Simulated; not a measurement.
# C36H26O12S6 at 3 levels of theory: results, times and hardware

C36H26O12S6 (SMILES c1sc(-c2sc(-c3sc(-c4sc(-c5sc(-c6scc7c6OCCO7)c6c5OCCO6)c5c4OCCO5)c4c3OCCO4)c3c2OCCO3)c2c1OCCO2) has 80 atoms, and is taken here as neutral and with spin multiplicity 3, which need not be its ground state. A run at the PBE0-D4/def2-TZVP level (1866 basis functions) took 74 s, on one NVIDIA H100 GPU and 11 threads of an AMD EPYC 7R13 (Zen 3).

Neighbour distances: C–S 1.74 to 1.76 Å, C–O 1.37 to 1.43 Å, C–C 1.38 to 1.53 Å, C–H 1.09 to 1.12 Å. Single points, computed with an electronic-structure code. Settings: def2-TZVP (1866 functions); unrestricted; density fitting. Hardware for each run: one NVIDIA H100 GPU and 11 threads of an AMD EPYC 7R13 (Zen 3).

| Method | Energy (hartree) | Wall time | Notes |
| --- | --- | --- | --- |
| PBE-D4 | −4676.58211 | 20 s | no search from other starts; started from an earlier run |
| PBE0-D4 | −4676.79660 | 74 s | no search from other starts |
| revPBE0-D3(BJ) | −4678.84201 | 2.5 min |  |

No ratio to PBE-D4 is drawn for PBE0-D4 or revPBE0-D3(BJ), since the runs differ in settings.

The PBE0-D4 run was launched with `dft run in.yaml --threads 11 --pin off --events-out ev --progress --plain --max-ram 166912MiB --backend cuda --devices 0, --max-vram 75GiB`.

Each time is the wall time of a single run on a shared host, where other jobs can slow it. The times of the program are those of a development build of December 2026. Unless noted, its times include a search for a lower state from other starts. The results hold for the settings shown, and need not be converged.
